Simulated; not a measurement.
Na2HfO3 at 2 levels of theory: results, times and hardware

The system is a crystal of composition Na2HfO3. A run at the r²SCAN level (12 atoms, 6×6×4 k mesh) needed 55 s, on 1 thread of an Intel Xeon Platinum 8375C (Ice Lake). Every run below took under a minute.

Cell: 12 atoms, space group C2/m, edges of 5.635, 5.635 and 5.859 Å, angles of 99.5°, 99.5° and 119.9°, 12.69 Å³ per atom. Single points with forces and stress, computed with an electronic-structure code. Settings: no spin polarisation. Each run used 1 thread of an Intel Xeon Platinum 8375C (Ice Lake).

Method  Basis        k mesh  Gap (eV)  Pressure (GPa)  Largest force (eV/Å)  Wall time
PBE     PAW, 420 eV  4×4×4   4.46      0.0             0.006                 11 s
r²SCAN  PAW, 500 eV  6×6×4   5.16      −4.0            0.209                 55 s

No cost ratio is given, since the runs differ in settings.

The r²SCAN run was launched with:
    dft run input.yaml --threads 1 --pin off --max-ram 2560MiB --backend cpu --events-out ev --progress --plain --runs-dir out

Each time is the wall time of a single run on a shared host, where other jobs can slow it. The program was a development build of December 2026, and later builds may differ in speed. Gaps are read on the k mesh, which can miss the band edges. Results belong to these settings; their convergence is not shown here.
